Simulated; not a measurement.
# How long does CCSDT(Q) take for GePHF?

GePHF has 4 atoms, and is taken here as neutral and with spin multiplicity 6, which need not be its ground state. A run at the CCSDT(Q)/cc-pVDZ level (64 basis functions) needed 13 s, on one NVIDIA H100 GPU and 2 threads of an AMD EPYC 7R13 (Zen 3). Every run below took under a minute.

Neighbour distances: Ge–P 2.39 Å, P–F 1.60 Å, P–H 1.43 Å. Single points, computed with an electronic-structure code. Settings: cc-pVDZ (64 functions); unrestricted.

| Method | Energy (hartree) | Correlation energy (hartree) | Dipole (D) | Wall time | Hardware | Notes |
| --- | --- | --- | --- | --- | --- | --- |
| PBE | −2517.91983 | – | – | 2.0 s | 1 thread, AMD EPYC 7R13 (Zen 3) |  |
| r²SCAN | −2518.41109 | – | 1.21 | 5.5 s | 1 thread, AMD EPYC 7R13 (Zen 3) | also forces |
| HF | −2515.85992 | – | – | 3.3 s | 1 thread, AMD EPYC 7R13 (Zen 3) |  |
| B3LYP | −2518.53478 | – | – | 3.2 s | 1 thread, AMD EPYC 7R13 (Zen 3) |  |
| HSE06 | −2517.98998 | – | – | 3.9 s | 1 thread, AMD EPYC 7R13 (Zen 3) |  |
| ωB97M-V | −2518.30920 | – | 1.31 | 16 s | 1 thread, AMD EPYC 7R13 (Zen 3) | also forces |
| B2PLYP | −2517.85091 | – | – | 3.6 s | 1 thread, AMD EPYC 7R13 (Zen 3) | 20 frozen orbitals |
| RPA@PBE | −2516.36812 | −0.56208 | – | 3.6 s | 1 thread, AMD EPYC 7R13 (Zen 3) | 20 frozen orbitals |
| CCSD(T) | −2516.22212 | −0.36220 | – | 18 s | 1 thread, AMD EPYC 7R13 (Zen 3) | 20 frozen orbitals; also forces |
| CCSDT(Q) | −2516.22442 | −0.36449 | – | 13 s | 1 × NVIDIA H100 + 2 threads, AMD EPYC 7R13 (Zen 3) | 20 frozen orbitals |

No ratio to PBE is drawn for the higher levels, because of different hardware or settings or searches for a lower state. CCSDT(Q) lies 2.30 millihartree below CCSD(T).

The CCSDT(Q) run was launched with `dft run in.yaml --threads 2 --pin off --events-out ev --progress --plain --max-ram 24576MiB --backend cuda --devices 0, --max-vram 18GiB`.

Each time is the wall time of a single run on a host shared with other jobs, which makes it rough. Other jobs may have used the GPU too. The times of the program are those of a development build of December 2026. Unless noted, its times include a search for a lower state from other starts. Results belong to these settings; their convergence is not shown here.
